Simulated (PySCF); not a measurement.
# AsS4 at 2 levels of theory: results, times and hardware

AsS4 (SMILES S=[As]([S-])([S-])[S-]) has 5 atoms, and is taken here with a charge of −3 and with spin multiplicity 1. An NMR calculation at the B3LYP/pcSseg-2 level (235 basis functions) took 24 s in PySCF, on 1 thread of an Arm Neoverse V2. Every run below took under a minute.

Neighbour distances: As–S 2.22 Å. NMR calculations, computed with PySCF 2.14.0 (with in-house routines). Settings: density fitting. Each run used 1 thread of an Arm Neoverse V2.

| Method | Basis | HOMO–LUMO gap (eV) | Wall time | Notes |
| --- | --- | --- | --- | --- |
| B3LYP | pcSseg-2 (235 functions) | 3.85 | 24 s |  |
| PBE0 | pcSseg-1 (137 functions) | 4.79 | 9.4 s | continuum solvent, water |

No ratio is drawn from the two times, since the runs differ in settings.

Times are wall-clock times, each measured once on a host shared with other jobs, which makes it rough. The results hold for the settings shown, and need not be converged.
